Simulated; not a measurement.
# MoF2: results and run times by method

MoF2 has 3 atoms, and is taken here with a charge of +1 and with spin multiplicity 4, which need not be its ground state. A run at the CCSDT(Q)/def2-SVP level (59 basis functions) took 24 s, on one NVIDIA H100 GPU and 2 threads of an AMD EPYC 7R13 (Zen 3).

Neighbour distances: Mo–F 1.89 Å. Single points, run with an electronic-structure code. Settings: def2-SVP (59 functions); unrestricted; core potential.

| Method | Energy (hartree) | Correlation energy (hartree) | Wall time | Hardware | Notes |
| --- | --- | --- | --- | --- | --- |
| LDA | −266.00422 | – | 3.5 s | 1 thread, AMD EPYC 7R13 (Zen 3) |  |
| PBE | −267.25806 | – | 9.0 s | 1 thread, AMD EPYC 7R13 (Zen 3) |  |
| r²SCAN | −267.36795 | – | 16 s | 1 thread, AMD EPYC 7R13 (Zen 3) | also forces |
| HF | −266.00066 | – | 2.0 s | 1 thread, AMD EPYC 7R13 (Zen 3) |  |
| B3LYP | −267.42788 | – | 13 s | 1 thread, AMD EPYC 7R13 (Zen 3) |  |
| PBE0 | −267.20378 | – | 9.0 s | 1 thread, AMD EPYC 7R13 (Zen 3) | also forces |
| ωB97M-V | −267.26370 | – | 35 s | 1 thread, AMD EPYC 7R13 (Zen 3) | also forces |
| B2PLYP | −267.08003 | – | 4.7 s | 1 thread, AMD EPYC 7R13 (Zen 3) | 6 frozen orbitals |
| RPA@PBE | −266.67132 | −0.76811 | 15 s | 1 thread, AMD EPYC 7R13 (Zen 3) | 6 frozen orbitals |
| CCSD(T) | −266.48440 | −0.48374 | 33 s | 1 thread, AMD EPYC 7R13 (Zen 3) | 6 frozen orbitals; also forces |
| CCSDT(Q) | −266.48793 | −0.48726 | 24 s | 1 × NVIDIA H100 + 2 threads, AMD EPYC 7R13 (Zen 3) | 6 frozen orbitals |

No ratio to PBE is drawn for the higher levels, because of different hardware or settings or searches for a lower state. CCSDT(Q) lies 3.53 millihartree below CCSD(T).

The CCSDT(Q) run was launched with `dft run in.yaml --threads 2 --pin off --events-out ev --progress --plain --max-ram 15360MiB --backend cuda --devices 0, --max-vram 18GiB`.

Times are wall-clock times, each measured once on a shared host, where other jobs can slow it. Other jobs may have used the GPU too. The times of the program are those of a development build of December 2026. Unless noted, its times include a search for a lower state from other starts. The results hold for the settings shown, and need not be converged.
